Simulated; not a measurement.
# The cost of calculations on Al14N14H34

Al14N14H34 has 62 atoms, and is taken here as neutral and with spin multiplicity 3, which need not be its ground state. A run at the PBE0-D4/def2-SVP level (618 basis functions) needed 17 s, on one NVIDIA H100 GPU and 2 threads of an AMD EPYC 7R13 (Zen 3).

Neighbour distances: Al–Al 2.96 to 3.01 Å, Al–N 1.89 to 2.00 Å, Al–H 1.60 to 1.64 Å, N–H 1.03 to 1.04 Å. Single points, run with an electronic-structure code. Settings: def2-SVP (618 functions); unrestricted; no search from other starts; density fitting. Hardware for each run: one NVIDIA H100 GPU and 2 threads of an AMD EPYC 7R13 (Zen 3).
- PBE-D4 (started from an earlier run): 23 s; energy −4177.86854 hartree
- PBE0-D4: 17 s; energy −4178.27164 hartree

No ratio is drawn from the two times, since the runs differ in settings.

The PBE0-D4 run was launched with `dft run in.yaml --threads 2 --pin off --events-out ev --progress --plain --max-ram 22528MiB --backend cuda --devices 0, --max-vram 18GiB`.

Times are wall-clock times, each measured once on a host shared with other jobs, which makes it rough. Other jobs may have used the GPU too. The times of the program are those of a development build of December 2026. The results hold for the settings shown, and need not be converged.
